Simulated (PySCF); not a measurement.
# What OLYP and PBE0 cost for C4H5F3N

C4H5F3N (SMILES C[N+]#CCC(F)(F)F) has 13 atoms, and is taken here with a charge of +1 and with spin multiplicity 1. An NMR calculation at the PBE0/pcSseg-1 level (161 basis functions) finished in 22 s in PySCF, on 1 thread of an Arm Neoverse V2. Every run below took under a minute.

Neighbour distances: C–F 1.32 to 1.33 Å, C–N 1.15 to 1.37 Å, C–C 1.41 to 1.56 Å, C–H 1.09 to 1.10 Å. NMR calculations, run with PySCF 2.14.0 (with in-house routines). Settings: pcSseg-1 (161 functions); density fitting. Hardware for each run: 1 thread of an Arm Neoverse V2.
- OLYP: 22 s; mean C shielding 111.7 ppm, mean H shielding 27.47 ppm, HOMO–LUMO gap 6.23 eV
- PBE0 (also field gradients and fields on a grid): 22 s; mean C shielding 113.4 ppm, mean H shielding 27.43 ppm, HOMO–LUMO gap 8.82 eV

No cost ratio is given, since the runs differ in settings.

Each time is the wall time of a single run on a host shared with other jobs, which makes it rough. Results belong to these settings; their convergence is not shown here.
